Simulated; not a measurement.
# The cost of calculations on LiGaNO

LiGaNO has 4 atoms, and is taken here with a charge of +1 and with spin multiplicity 3, which need not be its ground state. A run at the r²SCAN-D4/def2-SVP level (69 basis functions) took 6.9 s, on 1 thread of an Intel Xeon at 2.5 GHz (Skylake/Cascade Lake). Every run below took under a minute.

Neighbour distances: Ga–N 2.24 Å, N–O 1.27 Å, Li–O 1.80 Å, Li–N 1.99 Å. Single points, computed with an electronic-structure code. Settings: unrestricted. Hardware for each run: 1 thread of an Intel Xeon at 2.5 GHz (Skylake/Cascade Lake).
- r²SCAN-D4 (def2-SVP, 69 functions; no search from other starts): 6.9 s; energy −2061.65901 hartree
- HF (STO-3G, 33 functions): 45 s; energy −2035.73089 hartree

No ratio is drawn from the two times, since the runs differ in settings. ⟨S²⟩ of the unrestricted determinant reaches 2.92, against 2.00 for a pure spin state. A busy host probably lengthened the run of HF/STO-3G.

The r²SCAN-D4/def2-SVP run was launched with `dft run input.yaml --threads 1 --pin off --max-ram 2610MiB --events-out events.jsonl --progress --plain --runs-dir runs`.

Times are wall-clock times, each measured once on a shared host, where other jobs can slow it. The program was a development build of December 2026, and later builds may differ in speed. Unless noted, its times include a search for a lower state from other starts. The results hold for the settings shown, and need not be converged.
